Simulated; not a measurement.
# C36H14S14: results and run times by method

C36H14S14 (SMILES Sc1cc2sc(-c3cc4sc(-c5cc6sc(-c7cc8sc(-c9cc%10sc(-c%11cc%12sc(S)cc%12s%11)cc%10s9)cc8s7)cc6s5)cc4s3)cc2s1) has 64 atoms, and is taken here as neutral and with spin multiplicity 1. A run at the PBE0-D4/def2-SVP level (826 basis functions) took 25 s, on one NVIDIA H100 GPU and 5 threads of an AMD EPYC 7R13 (Zen 3), building on an earlier run. Every run below took under a minute.

Neighbour distances: C–S 1.74 to 1.77 Å, C–C 1.39 to 1.44 Å, S–H 1.37 Å, C–H 1.10 Å. Single points, run with an electronic-structure code. Settings: def2-SVP (826 functions); no search from other starts; density fitting; started from an earlier run. Hardware for each run: one NVIDIA H100 GPU and 5 threads of an AMD EPYC 7R13 (Zen 3).
- PBE-D4 (also forces): 22 s; energy −6948.33340 hartree, HOMO–LUMO gap 1.40 eV, dipole 0.14 D
- r²SCAN-D4 (also forces): 23 s; energy −6951.15139 hartree, HOMO–LUMO gap 1.50 eV, dipole 0.15 D
- PBE0-D4: 25 s; energy −6948.81560 hartree, HOMO–LUMO gap 2.56 eV

No ratio to PBE-D4 is drawn for r²SCAN-D4 or PBE0-D4, because of different settings or a start from an earlier run.

The PBE0-D4 run was launched with `dft run in.yaml --threads 5 --pin off --events-out ev --progress --plain --max-ram 66560MiB --backend cuda --devices 0, --max-vram 37GiB`.

Times are wall-clock times, each measured once on a shared host, where other jobs can slow it. Other jobs may have used the GPU too. The times of the program are those of a development build of December 2026. The results hold for the settings shown, and need not be converged.
